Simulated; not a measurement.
# How long does CCSD(T) take for C4H5F?

C4H5F (SMILES CCC#CF) has 10 atoms, and is taken here as neutral and with spin multiplicity 1. A run at the CCSD(T)/def2-TZVPP level (225 basis functions) took 3.3 min, on 2 threads of an Arm Neoverse V1.

Neighbour distances: C–F 1.28 Å, C–C 1.19 to 1.53 Å, C–H 1.09 Å. Single points, computed with an electronic-structure code. Each one ran with 2 threads of an Arm Neoverse V1.

| Method | Basis | Energy (hartree) | Correlation energy (hartree) | HOMO–LUMO gap (eV) | Dipole (D) | Wall time | Notes |
| --- | --- | --- | --- | --- | --- | --- | --- |
| LDA | def2-TZVPP (225 functions) | −253.19198 | – | 6.52 | – | 1.7 s |  |
| BLYP-D4 | def2-TZVPP (225 functions) | −255.21832 | – | 6.37 | – | 2.9 s |  |
| B97M-V | def2-TZVPP (225 functions) | −255.24876 | – | 7.00 | – | 14 s |  |
| r²SCAN-D4 | def2-TZVPP (225 functions) | −255.14275 | – | 7.40 | 1.26 | 7.0 s | also forces |
| HSE06-D4 | def2-TZVPP (225 functions) | −254.98505 | – | 7.88 | – | 3.8 s |  |
| PBE0-D4 | def2-TZVPP (225 functions) | −254.99863 | – | 8.65 | – | 3.8 s |  |
| ωB97X-V | def2-TZVPP (225 functions) | −255.20079 | – | 12.92 | – | 11 s |  |
| B2PLYP | def2-TZVPP (225 functions) | −255.08754 | – | – | – | 8.0 s | 5 frozen orbitals |
| MP2 | def2-QZVPP (435 functions) | −254.79603 | −0.95645 | – | – | 33 s | 5 frozen orbitals |
| RPA@PBE | def2-TZVPP (225 functions) | −255.19696 | −1.41848 | – | – | 7.5 s | 5 frozen orbitals |
| CCSD(T) | def2-TZVPP (225 functions) | −254.78592 | −0.95744 | – | – | 3.3 min | 5 frozen orbitals |

At the same numerical settings on the same kind of machine, B2PLYP/def2-TZVPP took about 4.7 times as long as LDA/def2-TZVPP, RPA@PBE/def2-TZVPP about 4.4 times and CCSD(T)/def2-TZVPP about 120 times. No ratio to LDA/def2-TZVPP is drawn for r²SCAN-D4/def2-TZVPP or MP2/def2-QZVPP, since the runs differ in settings.

The CCSD(T)/def2-TZVPP run was launched with `dft run in.yaml --threads 2 --pin off --events-out ev --progress --plain --max-ram 4352MiB`.

Times are wall-clock times, each measured once on a host shared with other jobs, which makes it rough. The times of the program are those of a development build of December 2026. Unless noted, its times include a search for a lower state from other starts. The results hold for the settings shown, and need not be converged.
